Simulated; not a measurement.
TaNH5O2F3 at 2 levels of theory: results, times and hardware

TaNH5O2F3 has 12 atoms, and is taken here as neutral and with spin multiplicity 1. A geometry optimisation at the B3LYP/def2-SVP level (141 basis functions) finished in 75 s, on 4 threads of an Arm Neoverse V1.

Neighbour distances at the start include: Ta–F 1.88 to 1.89 Å, Ta–O 1.90 Å, Ta–N 2.11 Å, F–H 0.93 Å. No bond of normal length joins TaNH4O2F2 and HF, which come within 2.25 Å. Geometry optimisation, run with an electronic-structure code. Settings: def2-SVP (141 functions); core potential. B3LYP took 75 s on 4 threads of an Arm Neoverse V1. Result: energy −564.73797 hartree, dipole 5.86 D.

Neighbour distances at the start include: Ta–F 1.87 to 1.91 Å, Ta–O 1.88 Å, Ta–N 2.11 Å, F–H 0.93 Å. No bond of normal length joins TaNH4O2F2 and HF, which come within 2.24 Å. Geometry optimisation, run with an electronic-structure code. Settings: def2-SVP (141 functions); core potential. PBE0 took 44 s on 4 threads of an Arm Neoverse V2. Result: energy −564.13801 hartree, dipole 4.58 D.

The B3LYP run was launched with:
    dft run input.yaml --threads 4 --pin off --max-ram 5120MiB --backend cpu --events-out ev --progress --plain --runs-dir out

Times are wall-clock times, each measured once on a shared host, where other jobs can slow it. The times of the program are those of a development build of December 2026. Unless noted, its times include a search for a lower state from other starts. The results hold for the settings shown, and need not be converged.
